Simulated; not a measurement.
# What PBEsol and HSE06 cost for B33As31

The system is a supercell of composition B33As31 with a charge of +1 per cell. A run at the HSE06 level (64 atoms, 1×1×1 shifted k mesh) took 52 s, on one NVIDIA GB300 GPU and 8 threads of an Arm Neoverse V2. Every run below took under a minute.

Cell: 64 atoms, edges of 9.536 Å, angles of 90°, 13.55 Å³ per atom. Single point with forces, populations and analysis of states, computed with an electronic-structure code. Settings: plane waves to 420 eV with PAW; a 1×1×1 shifted k mesh; spin-polarised; symmetry off. HSE06 took 52 s on one NVIDIA GB300 GPU and 8 threads of an Arm Neoverse V2. Result: largest force 0.331 eV/Å.

At one k point in this cell, the results of HSE06 may be off.

Starting cell: 64 atoms, edges of 9.536 Å, angles of 90°, 13.55 Å³ per atom. Its atoms' positions may differ from those above. Relaxation of the atoms, computed with an electronic-structure code. Further output: populations. Settings: plane waves to 420 eV with PAW; a 1×1×1 shifted k mesh; spin-polarised; symmetry off. PBEsol took 7.1 s on one NVIDIA GB300 GPU and 8 threads of an Arm Neoverse V2. Result: gap 0.07 eV, net moment 0.94 μB.

The HSE06 run was launched with `dft run in.yaml --threads 8 --pin off --max-ram 118750MiB --runs-dir r --events-out ev --progress --plain --backend cuda --devices 0,`.

Each time is the wall time of a single run on a shared host, where other jobs can slow it. Other jobs may have used the GPU too. The program was a development build of December 2026, and later builds may differ in speed. With spin, its times can include a search for a lower state. Gaps lie between the cell's highest filled and lowest empty level on the k mesh. Results belong to these settings; their convergence is not shown here.
